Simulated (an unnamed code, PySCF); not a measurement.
# CH4P: results and run times by method

CH4P has 6 atoms, and is taken here as neutral and with spin multiplicity 2. A geometry optimisation at the PBE0/def2-TZVP level (92 basis functions) needed 16 s in the unnamed code, on 1 thread of an Arm Neoverse V2.

Neighbour distances at the start: C–P 1.74 Å, P–H 1.40 Å, C–H 1.08 Å. Geometry optimisation, computed with the unnamed code. Settings: def2-TZVP (92 functions); unrestricted. PBE0 took 16 s on 1 thread of an Arm Neoverse V2. Result: energy −381.63607 hartree, dipole 0.54 D.

Another geometry was used too. Neighbour distances: C–P 1.74 Å, P–H 1.45 to 1.48 Å, C–H 1.10 Å. Single point, run with PySCF 2.14.0 (with in-house routines). Settings: ma-def2-TZVP (100 functions); unrestricted; density fitting; ωB97X-D3(BJ). Result: energy −381.84172 hartree, dipole 1.50 D.

The PBE0/def2-TZVP run was launched with `dft run in.yaml --threads 1 --pin off --events-out ev --progress --plain --max-ram 2176MiB`.

Each time is the wall time of a single run on a shared host, where other jobs can slow it. The times of the unnamed code are those of a development build of December 2026. Unless noted, its times include a search for a lower state from other starts. The results hold for the settings shown, and need not be converged.
